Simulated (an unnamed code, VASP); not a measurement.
# The cost of calculations on LuLa2Sb3

The system is a crystal of composition LuLa2Sb3. A relaxation of cell and atoms at the r²SCAN+rVV10 level (6 atoms, 6×6×2 k mesh) needed 2.3 h in VASP, with 1 MPI rank on an AMD EPYC (Zen 5).

Starting cell: 6 atoms, space group P-3m1, edges of 4.470, 4.470 and 10.845 Å, angles of 90°, 90° and 120°, 31.27 Å³ per atom. Relaxation of cell and atoms, computed with VASP 6.6.1. Settings: plane waves to 660 eV with PAW (La, Lu, Sb); a 6×6×2 k mesh; no spin polarisation. r²SCAN+rVV10 took 2.3 h with 1 MPI rank on an AMD EPYC (Zen 5). Result: relaxed volume 32.40 Å³/atom, no gap.

The time of r²SCAN+rVV10 includes a first relaxation with PBE, which took 32 min.

Starting cell: 6 atoms, space group P1, edges of 4.498, 4.521 and 10.768 Å, angles of 89.3°, 90.6° and 120.1°, 31.58 Å³ per atom. Relaxation of cell and atoms, run with the unnamed code. Further output: fields on a grid. Settings: plane waves to 420 eV with PAW; a 6×6×2 k mesh; no spin polarisation; PBEsol. Result: relaxed volume 31.27 Å³/atom, no gap.

Each step of the r²SCAN+rVV10 run was launched with `mpirun -np 1 vasp_std > vasp.out`.

Times are wall-clock times, each measured once on a shared host, where other jobs can slow it. The unnamed code was a development build of December 2026. Results belong to these settings; their convergence is not shown here.
